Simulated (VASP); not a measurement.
# How long does HSE06 take for TiPbO4?

The system is a crystal of composition TiPbO4. A run at the HSE06 level (6 atoms, 4×4×6 k mesh) took 17 min in VASP, with 8 MPI ranks on an Intel Xeon Platinum 8488C (Sapphire Rapids).

Cell: 6 atoms, space group Cmmm, edges of 4.877, 4.877 and 3.183 Å, angles of 90°, 90° and 90.3°, 12.62 Å³ per atom. Single points with forces and stress, computed with VASP 6.6.1. Settings: plane waves to 520 eV with PAW (O, Pb_d, Ti_sv); no spin polarisation.
- PBE (4×4×6 mesh): 13 s with 8 MPI ranks on an Intel Xeon Platinum 8488C (Sapphire Rapids); gap 0.56 eV, pressure 0.0 GPa, largest force 0.007 eV/Å
- r²SCAN (6×6×10 mesh): 2.0 min with 2 MPI ranks on an Intel Xeon 6975P-C (Granite Rapids); gap 0.95 eV, pressure −5.4 GPa, largest force 0.207 eV/Å
- HSE06 (4×4×6 mesh; PRECFOCK = Fast): 17 min with 8 MPI ranks on an Intel Xeon Platinum 8488C (Sapphire Rapids); gap 1.99 eV, pressure −9.0 GPa, largest force 0.446 eV/Å

No ratio to PBE is drawn for r²SCAN or HSE06, since the runs differ in hardware or settings. From PBE to HSE06 the gap goes from 0.56 to 1.99 eV. The time of HSE06 includes a first step with PBE, which took 12 s.

Each step of the HSE06 run was launched with `mpirun -np 8 vasp_std > vasp.out`.

Each time is the wall time of a single run on a host shared with other jobs, which makes it rough. Gaps are read on the k mesh, which can miss the band edges. The results hold for the settings shown, and need not be converged.
